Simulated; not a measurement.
# How long does CCSD(T) take for C3H11NSi?

C3H11NSi (SMILES CC([SiH3])CN) has 16 atoms, and is taken here as neutral and with spin multiplicity 1. A run at the CCSD(T)/def2-SVP level (129 basis functions) needed 10 s, on 2 threads of an Intel Xeon 6975P-C (Granite Rapids). Every run below took under a minute.

Neighbour distances include: Si–C 1.91 Å, C–N 1.46 Å, C–C 1.54 to 1.55 Å, Si–H 1.49 to 1.50 Å. Single points, computed with an electronic-structure code. Each one ran with 2 threads of an Intel Xeon 6975P-C (Granite Rapids).

| Method | Basis | Energy (hartree) | Correlation energy (hartree) | Wall time | Notes |
| --- | --- | --- | --- | --- | --- |
| MP2 | def2-TZVPP (320 functions) | −464.33392 | −0.87904 | 11 s | 9 frozen orbitals |
| CCSD(T) | def2-SVP (129 functions) | −463.96854 | −0.80931 | 10 s | 9 frozen orbitals |

No cost ratio is given, since the runs differ in settings.

Another geometry was used too. Neighbour distances include: Si–C 1.91 Å, C–N 1.45 Å, C–C 1.53 to 1.54 Å, Si–H 1.46 to 1.47 Å. Single point, computed with an electronic-structure code. Settings: def2-SVP (129 functions); no search from other starts. r²SCAN-D4 took 1.5 s on 2 threads of an Intel Xeon 6975P-C (Granite Rapids). Result: energy −464.81261 hartree, HOMO–LUMO gap 6.04 eV.

The CCSD(T)/def2-SVP run was launched with `dft run input.yaml --threads 2 --pin off --max-ram 5220MiB --events-out events.jsonl --progress --plain --runs-dir runs`.

Times are wall-clock times, each measured once on a shared host, where other jobs can slow it. The times of the program are those of a development build of December 2026. Unless noted, its times include a search for a lower state from other starts. The results hold for the settings shown, and need not be converged.
